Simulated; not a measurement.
# What HF and r²SCAN cost for CH3FGaO

CH3FGaO has 7 atoms, and is taken here with a charge of +1 and with spin multiplicity 1. A run at the r²SCAN-D4/def2-SVP level (89 basis functions) took 1.2 s, on 2 threads of an Intel Xeon Platinum 8259CL (Cascade Lake).

Neighbour distances: Ga–F 1.74 Å, C–O 1.28 Å, O–H 0.98 Å, C–H 1.09 Å. No bond of normal length joins CH3O and GaF, which come within 2.52 Å. Single points, run with an electronic-structure code. Each run used 2 threads of an Intel Xeon Platinum 8259CL (Cascade Lake).
- r²SCAN-D4 (def2-SVP, 89 functions; no search from other starts): 1.2 s; energy −2139.03128 hartree, HOMO–LUMO gap 3.86 eV
- HF (STO-3G, 36 functions): 0.28 s; energy −2111.64584 hartree

No ratio is drawn from the two times, since the runs differ in settings.

The r²SCAN-D4/def2-SVP run was launched with `dft run input.yaml --threads 2 --pin off --max-ram 4350MiB --events-out events.jsonl --progress --plain --runs-dir runs`.

Times are wall-clock times, each measured once on a host shared with other jobs, which makes it rough. The program was a development build of December 2026, and later builds may differ in speed. Unless noted, its times include a search for a lower state from other starts. The results hold for the settings shown, and need not be converged.
